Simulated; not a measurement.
# The cost of calculations on CoCl3

CoCl3 has 4 atoms, and is taken here as neutral and with spin multiplicity 1. A run at the RPA@PBE/def2-TZVP level (156 basis functions) needed 15 s, on 4 threads of an Arm Neoverse V2, building on an earlier run. Every run below took under a minute.

Neighbour distances: Co–Cl 2.06 Å. Single points, computed with an electronic-structure code. Settings: no search from other starts. Hardware for each run: 4 threads of an Arm Neoverse V2.

| Method | Basis | Energy (hartree) | Correlation energy (hartree) | HOMO–LUMO gap (eV) | Wall time | Notes |
| --- | --- | --- | --- | --- | --- | --- |
| BLYP-D4 | def2-TZVP (156 functions) | −2763.59630 | – | 0.69 | 1.4 s | started from an earlier run |
| PBE-D4 | def2-TZVP (156 functions) | −2762.71729 | – | 0.59 | 1.4 s | started from an earlier run |
| r²SCAN-D4 | def2-TZVP (156 functions) | −2763.39157 | – | 1.15 | 3.6 s | started from an earlier run |
| HF | 6-31G (66 functions) | −2759.51929 | – | 11.48 | 0.50 s |  |
| HSE06-D4 | def2-TZVP (156 functions) | −2762.75243 | – | 2.95 | 2.6 s | started from an earlier run |
| PBE0-D4 | def2-TZVP (156 functions) | −2762.78047 | – | 3.73 | 2.9 s | started from an earlier run |
| r²SCANh-D4 | def2-TZVP (156 functions) | −2763.35093 | – | 2.36 | 4.6 s | started from an earlier run |
| PBE-QIDH | def2-TZVP (156 functions) | −2762.33189 | – | – | 4.7 s | 20 frozen orbitals; started from an earlier run |
| RPA@PBE | def2-TZVP (156 functions) | −2761.54528 | −1.85725 | – | 15 s | 20 frozen orbitals; started from an earlier run |

No ratio to PBE-D4/def2-TZVP is drawn for the higher levels, because of a start from an earlier run.

The RPA@PBE/def2-TZVP run was launched with `dft run in.yaml --threads 4 --pin off --events-out ev --progress --plain --max-ram 3916MiB`.

Each time is the wall time of a single run on a shared host, where other jobs can slow it. The program was a development build of December 2026, and later builds may differ in speed. The results hold for the settings shown, and need not be converged.
